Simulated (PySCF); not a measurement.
# The cost of calculations on Pb3

Pb3 has 3 atoms, and is taken here with a charge of +2 and with spin multiplicity 3, which need not be its ground state. A run at the B3LYP level (78 basis functions) took 4.6 s in PySCF, on 2 threads of an Arm Neoverse V1, building on an earlier run. Every run below took under ten seconds.

Neighbour distances: Pb–Pb 3.21 Å. Single points with forces, computed with PySCF 2.14.0. Settings: Pb def2-SVP with ECP60 (78 functions); unrestricted; density fitting; started from an earlier run. Each run used 2 threads of an Arm Neoverse V1.

| Method | Energy (hartree) | Wall time |
| --- | --- | --- |
| BLYP | −577.95793 | 4.5 s |
| r²SCAN | −578.27716 | 6.2 s |
| B3LYP | −578.21502 | 4.6 s |
| PBE0 | −578.00901 | 4.8 s |

No ratio to BLYP is drawn for r²SCAN, B3LYP or PBE0, because of a start from an earlier run. ⟨S²⟩ of the unrestricted determinant reaches 2.43, against 2.00 for a pure spin state.

The B3LYP run was launched with `OMP_NUM_THREADS=2 python run.py`.

Each time is the wall time of a single run on a shared host, where other jobs can slow it. Results belong to these settings; their convergence is not shown here.
